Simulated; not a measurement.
Si2OClF at 2 levels of theory: results, times and hardware

Si2OClF (SMILES [O][Si](F)([Si])Cl) has 5 atoms, and is taken here as neutral and with spin multiplicity 3, which need not be its ground state. A run at the r²SCAN-D4/def2-SVP level (82 basis functions) needed 14 s, on 1 thread of an AMD EPYC (Zen 3). Every run below took under a minute.

Neighbour distances: Si–Cl 2.03 Å, Si–Si 2.46 Å, Si–F 1.62 Å, Si–O 1.51 Å. Single points, computed with an electronic-structure code. Settings: unrestricted. Hardware for each run: 1 thread of an AMD EPYC (Zen 3).

Method     Basis                    Energy (hartree)  Wall time  Notes
r²SCAN-D4  def2-SVP (82 functions)  −1213.63306       14 s       no search from other starts
HF         STO-3G (37 functions)    −1197.60202       9.6 s

No ratio is drawn from the two times, since the runs differ in settings.

The r²SCAN-D4/def2-SVP run was launched with:
    dft run input.yaml --threads 1 --pin off --max-ram 2610MiB --events-out events.jsonl --progress --plain --runs-dir runs

Times are wall-clock times, each measured once on a shared host, where other jobs can slow it. The times of the program are those of a development build of December 2026. Unless noted, its times include a search for a lower state from other starts. Results belong to these settings; their convergence is not shown here.
